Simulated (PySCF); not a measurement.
# CH3P: results and run times by method

CH3P (SMILES C=P) has 5 atoms, and is taken here as neutral and with spin multiplicity 3, which need not be its ground state. A run at the CCSDT/STO-3G level (17 basis functions) needed 2.2 s in PySCF, on 1 thread of an Intel Xeon Platinum 8259CL (Cascade Lake). Every run below took under ten seconds.

Neighbour distances: C–P 1.66 Å, P–H 1.41 Å, C–H 1.08 Å. Single points, computed with PySCF 2.14.0. Settings: STO-3G (17 functions); unrestricted. Hardware for each run: 1 thread of an Intel Xeon Platinum 8259CL (Cascade Lake).

| Method | Energy (hartree) | Correlation energy (hartree) | Dipole (D) | Wall time | Notes |
| --- | --- | --- | --- | --- | --- |
| PBE | −376.50621 | – | 0.63 | 5.4 s |  |
| SVWN5 | −375.04145 | – | 0.76 | 3.6 s |  |
| r²SCAN | −376.70484 | – | 0.62 | 7.5 s |  |
| B3LYP | −376.74738 | – | 0.57 | 5.7 s |  |
| M06-2X | −376.74577 | – | 0.57 | 7.5 s |  |
| PBE0 | −376.57679 | – | 0.66 | 5.1 s |  |
| B2PLYP | −376.52303 | – | – | 5.7 s | 6 frozen orbitals |
| MP2 | −375.98767 | −0.05489 | – | 0.97 s | 6 frozen orbitals |
| CISD | −376.01123 | −0.07845 | – | 0.89 s | 6 frozen orbitals |
| CCSD(T) | −376.01462 | −0.08184 | – | 1.5 s | 6 frozen orbitals |
| CCSDT | −376.01477 | −0.08199 | – | 2.2 s | 6 frozen orbitals |

On like hardware and at like settings, r²SCAN took about 1.4 times as long as PBE, PBE0 about as long and B2PLYP about 1.1 times. No ratio to PBE is drawn for some of the others, because of a very short run. CCSDT lies 0.15 millihartree below CCSD(T).

The CCSDT run was launched with `OMP_NUM_THREADS=1 python input.py`.

Times are wall-clock times, each measured once on a host shared with other jobs, which makes it rough. The results hold for the settings shown, and need not be converged.
